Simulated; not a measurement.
# The cost of calculations on CH2AlFSi

CH2AlFSi (SMILES [F][Al]1[CH]=[SiH]1) has 6 atoms, and is taken here as neutral and with spin multiplicity 1. A run at the r²SCAN-D4/def2-SVP level (74 basis functions) finished in 1.9 s, on 1 thread of an Arm Neoverse V1.

Neighbour distances include: Al–Si 2.38 Å, Al–F 1.67 Å, Si–C 1.83 Å, Al–C 1.95 Å. Single points, computed with an electronic-structure code. Each one ran with 1 thread of an Arm Neoverse V1.
- r²SCAN-D4 (def2-SVP, 74 functions; no search from other starts): 1.9 s; energy −670.66907 hartree
- HF (STO-3G, 30 functions): 0.16 s; energy −661.05960 hartree

No cost ratio is given, since the runs differ in settings.

The r²SCAN-D4/def2-SVP run was launched with `dft run input.yaml --threads 1 --pin off --max-ram 2610MiB --events-out events.jsonl --progress --plain --runs-dir runs`.

Times are wall-clock times, each measured once on a shared host, where other jobs can slow it. The times of the program are those of a development build of December 2026. Unless noted, its times include a search for a lower state from other starts. The results hold for the settings shown, and need not be converged.
